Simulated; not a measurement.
# What HF and r²SCAN cost for C2NaOTe

C2NaOTe has 5 atoms, and is taken here with a charge of −1 and with spin multiplicity 3, which need not be its ground state. A run at the r²SCAN-D4/def2-SVPD level (116 basis functions) finished in 5.7 s, on 2 threads of an Arm Neoverse V1. Every run below took under ten seconds.

Neighbour distances include: Na–Te 3.37 Å, C–Te 2.16 to 2.50 Å, Na–C 2.63 Å, C–O 1.21 Å. Single points, run with an electronic-structure code. Settings: unrestricted. Each one ran with 2 threads of an Arm Neoverse V1.

| Method | Basis | Energy (hartree) | Wall time | Notes |
| --- | --- | --- | --- | --- |
| r²SCAN-D4 | def2-SVPD (116 functions) | −581.57491 | 5.7 s | no search from other starts; core potential |
| HF | STO-3G (51 functions) | −6855.23311 | 4.5 s |  |

No ratio is drawn from the two times, since the runs differ in settings.

The r²SCAN-D4/def2-SVPD run was launched with `dft run input.yaml --threads 2 --pin off --max-ram 4350MiB --events-out events.jsonl --progress --plain --runs-dir runs`.

Times are wall-clock times, each measured once on a host shared with other jobs, which makes it rough. The times of the program are those of a development build of December 2026. Unless noted, its times include a search for a lower state from other starts. The results hold for the settings shown, and need not be converged.
